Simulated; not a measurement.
# What BLYP and CCSD(T) cost for CH7AlOSSi

CH7AlOSSi (SMILES [AlH2][O]C[SiH2]S) has 12 atoms, and is taken here as neutral and with spin multiplicity 1. A run at the CCSD(T)/def2-TZVPP level (286 basis functions) finished in 2.7 min, on 4 threads of an Arm Neoverse V2.

Neighbour distances include: Si–S 2.13 Å, Al–O 1.69 Å, Si–C 1.89 Å, C–O 1.41 Å. Single points, computed with an electronic-structure code. Hardware for each run: 4 threads of an Arm Neoverse V2.

| Method | Basis | Energy (hartree) | Correlation energy (hartree) | HOMO–LUMO gap (eV) | Dipole (D) | Wall time | Notes |
| --- | --- | --- | --- | --- | --- | --- | --- |
| BLYP-D4 | def2-TZVPP (286 functions) | −1047.76405 | – | 3.99 | – | 2.2 s |  |
| revPBE-D4 | def2-TZVPP (286 functions) | −1047.58501 | – | 4.09 | – | 2.2 s |  |
| B97M-V | def2-TZVPP (286 functions) | −1047.53606 | – | 4.50 | – | 9.5 s |  |
| r²SCAN-D4 | def2-TZVPP (286 functions) | −1047.64309 | – | 4.65 | 1.92 | 5.5 s | also forces |
| HSE06-D4 | def2-TZVPP (286 functions) | −1047.25628 | – | 5.24 | – | 3.8 s |  |
| PBE0-D4 | def2-TZVPP (286 functions) | −1047.28322 | – | 6.00 | – | 3.4 s |  |
| r²SCANh-D4 | def2-TZVPP (286 functions) | −1047.63188 | – | 5.35 | – | 6.0 s |  |
| B2PLYP | def2-TZVPP (286 functions) | −1047.33212 | – | – | – | 6.0 s | 17 frozen orbitals |
| MP2 | def2-QZVPP (534 functions) | −1046.21365 | −0.85361 | – | – | 22 s | 17 frozen orbitals |
| RPA@PBE | def2-TZVPP (286 functions) | −1046.62680 | −1.36986 | – | – | 5.5 s | 17 frozen orbitals |
| CCSD(T) | def2-TZVPP (286 functions) | −1046.21149 | −0.88477 | – | – | 2.7 min | 17 frozen orbitals |

On like hardware and at like settings, B2PLYP/def2-TZVPP took about 2.7 times as long as BLYP-D4/def2-TZVPP, RPA@PBE/def2-TZVPP about 2.4 times and CCSD(T)/def2-TZVPP about 73 times. No ratio to BLYP-D4/def2-TZVPP is drawn for r²SCAN-D4/def2-TZVPP or MP2/def2-QZVPP, since the runs differ in settings.

The CCSD(T)/def2-TZVPP run was launched with `dft run in.yaml --threads 4 --pin off --events-out ev --progress --plain --max-ram 10444MiB`.

Each time is the wall time of a single run on a shared host, where other jobs can slow it. The times of the program are those of a development build of December 2026. Unless noted, its times include a search for a lower state from other starts. The results hold for the settings shown, and need not be converged.
